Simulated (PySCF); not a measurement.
# How long does PBE0 take for C7H7N3?

C7H7N3 (SMILES N#Cc1ccnn1C1CC1) has 17 atoms, and is taken here as neutral and with spin multiplicity 1. An NMR calculation at the PBE0/pcSseg-1 level (205 basis functions) finished in 33 s in PySCF, on 1 thread of an Intel Xeon Platinum 8488C (Sapphire Rapids). Every run below took under a minute.

Neighbour distances: N–N 1.32 Å, C–N 1.16 to 1.43 Å, C–C 1.39 to 1.50 Å, C–H 1.09 Å. NMR calculations, computed with PySCF 2.14.0 (with in-house routines). Settings: pcSseg-1 (205 functions); density fitting. Each one ran with 1 thread of an Intel Xeon Platinum 8488C (Sapphire Rapids).
- B97-2: 32 s; mean C shielding 106.4 ppm, mean H shielding 28.10 ppm, HOMO–LUMO gap 5.98 eV
- PBE0 (continuum solvent, water): 33 s; mean C shielding 104.6 ppm, mean H shielding 27.78 ppm, HOMO–LUMO gap 6.06 eV

No ratio is drawn from the two times, since the runs differ in settings.

Each time is the wall time of a single run on a host shared with other jobs, which makes it rough. The results hold for the settings shown, and need not be converged.
